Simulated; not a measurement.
# How long does HSE06 take for ScAl15N16?

The system is a supercell of composition ScAl15N16 with a charge of −1 per cell. A run at the HSE06 level (32 atoms, 1×1×1 shifted k mesh) needed 32 s, on 8 threads of an Arm Neoverse V2, building on an earlier run. Every run below took under a minute.

Cell: 32 atoms, edges of 6.260, 6.260 and 10.035 Å, angles of 90°, 90° and 120°, 10.64 Å³ per atom. Single points with forces, run with an electronic-structure code. Settings: a 1×1×1 shifted k mesh; spin-polarised; total moment held. Each one ran with 8 threads of an Arm Neoverse V2.

| Method | Basis | Gap (eV) | Largest force (eV/Å) | Net moment (μB) | Wall time | Notes |
| --- | --- | --- | --- | --- | --- | --- |
| LDA | PAW (an earlier set), 420 eV | 0.24 | 0.176 | 1.00 | 3.6 s |  |
| PBE | PAW (an earlier set), 550 eV | 0.45 | 0.035 | 1.00 | 4.8 s |  |
| r²SCAN | PAW (an earlier set), 500 eV | 0.58 | 0.635 | 1.00 | 8.6 s |  |
| HSE06 | PAW (an earlier set), 420 eV | 1.23 | 0.307 | 1.00 | 32 s | started from an earlier run; also populations, field gradients and analysis of states |

No ratio to PBE is drawn for r²SCAN or HSE06, since the runs differ in settings. From LDA to HSE06 the gap goes from 0.24 to 1.23 eV. At one k point in this cell, the results of HSE06 may be off.

The HSE06 run was launched with `dft run input.yaml --threads 8 --pin off --max-ram 19783MiB --backend cpu --events-out ev --progress --plain --runs-dir out`.

Times are wall-clock times, each measured once on a host shared with other jobs, which makes it rough. The program was a development build of December 2026, and later builds may differ in speed. With spin, its times can include a search for a lower state. Gaps lie between the cell's highest filled and lowest empty level on the k mesh. The 1×1×1 mesh is coarse, and a denser one would cost more. The results hold for the settings shown, and need not be converged.
